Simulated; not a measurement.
# EuFe2P2: results and run times by method

The system is a crystal of composition EuFe2P2. A relaxation of cell and atoms at the r²SCAN level (5 atoms, 14×14×14 k mesh) took 19 min, on 2 threads of an Arm Neoverse V2.

Starting cell: 5 atoms, space group I4/mmm, edges of 6.025 Å, angles of 143.5°, 143.5° and 52.6°, 15.40 Å³ per atom. Relaxations of cell and atoms, run with an electronic-structure code. Further output: populations. Settings: spin-polarised.

| Method | Basis | k mesh | Relaxed volume (Å³/atom) | Gap (eV) | Net moment (μB) | Wall time | Hardware | Notes |
| --- | --- | --- | --- | --- | --- | --- | --- | --- |
| PBE | PAW, 420 eV | 6×6×6 | 15.32 | none | 6.84 | 74 s | 1 thread, Arm Neoverse V2 |  |
| PBEsol | PAW, 420 eV | 18×18×18 | 14.27 | none | 6.81 | 22 min | 2 threads, Arm Neoverse V1 | also fields on a grid |
| r²SCAN | PAW, 500 eV | 14×14×14 | 15.32 | none | 6.77 | 19 min | 2 threads, Arm Neoverse V2 |  |

No ratio to PBE is drawn for r²SCAN, since the runs differ in hardware and settings.

The r²SCAN run was launched with `dft run input.yaml --threads 2 --pin off --max-ram 5120MiB --backend cpu --events-out ev --progress --plain --runs-dir out`.

Each time is the wall time of a single run on a host shared with other jobs, which makes it rough. The times of the program are those of a development build of December 2026. With spin, its times can include a search for a lower state. Some runs may not have reached the lowest state. The results hold for the settings shown, and need not be converged.
